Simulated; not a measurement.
# Timings for ICl4: PBE, CCSD(T) and more

ICl4 has 5 atoms, and is taken here as neutral and with spin multiplicity 2. A run at the CCSD(T)/def2-SVPD level (143 basis functions) finished in 2.5 min, on 4 threads of an Arm Neoverse V2, building on an earlier run. Every run below took under five minutes.

Neighbour distances: I–Cl 2.57 Å. Single points, run with an electronic-structure code. Settings: unrestricted; no search from other starts; core potential; started from an earlier run. Each one ran with 4 threads of an Arm Neoverse V2.
- PBE-D4 (def2-TZVPD, 243 functions): 6.5 s; energy −2137.77838 hartree
- r²SCAN-D4 (def2-TZVPD, 243 functions): 16 s; energy −2138.50426 hartree
- PBE0-D4 (def2-TZVPD, 243 functions): 20 s; energy −2137.89909 hartree
- CCSD(T) (def2-SVPD, 143 functions; 24 frozen orbitals): 2.5 min; energy −2134.76536 hartree, correlation energy −0.82251 hartree

No ratio to PBE-D4/def2-TZVPD is drawn for r²SCAN-D4/def2-TZVPD, PBE0-D4/def2-TZVPD or CCSD(T)/def2-SVPD, because of different settings or a start from an earlier run. ⟨S²⟩ of the unrestricted determinant reaches 1.06, against 0.75 for a pure spin state.

The CCSD(T)/def2-SVPD run was launched with `dft run in.yaml --threads 4 --pin off --events-out ev --progress --plain --max-ram 3916MiB`.

Times are wall-clock times, each measured once on a host shared with other jobs, which makes it rough. The program was a development build of December 2026, and later builds may differ in speed. Results belong to these settings; their convergence is not shown here.
